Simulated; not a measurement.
# The cost of calculations on GaGeNH

GaGeNH (SMILES [N-]1[Ga+][GeH-]1) has 4 atoms, and is taken here with a charge of −1 and with spin multiplicity 3, which need not be its ground state. A run at the PBE0/def2-TZVPD level (154 basis functions) finished in 14 s, on 2 threads of an Arm Neoverse V1. Every run below took under a minute.

Neighbour distances: Ga–Ge 2.88 Å, Ge–N 1.80 Å, Ga–N 1.88 Å, Ge–H 1.73 Å. Single point, computed with an electronic-structure code. Settings: def2-TZVPD (154 functions); unrestricted. PBE0 took 14 s on 2 threads of an Arm Neoverse V1. Result: energy −4056.60499 hartree.

Another geometry was used too. Neighbour distances: Ga–Ge 2.70 Å, Ge–N 1.79 Å, Ga–N 1.91 Å, Ge–H 1.77 Å. Single point, computed with an electronic-structure code. Settings: def2-SVPD (104 functions); unrestricted; no search from other starts. r²SCAN-D4 took 4.8 s on 2 threads of an Arm Neoverse V1. Result: energy −4056.56635 hartree.

The PBE0/def2-TZVPD run was launched with `dft run input.yaml --threads 2 --pin off --max-ram 4350MiB --events-out events.jsonl --progress --plain --runs-dir runs`.

Each time is the wall time of a single run on a shared host, where other jobs can slow it. The times of the program are those of a development build of December 2026. Unless noted, its times include a search for a lower state from other starts. The results hold for the settings shown, and need not be converged.
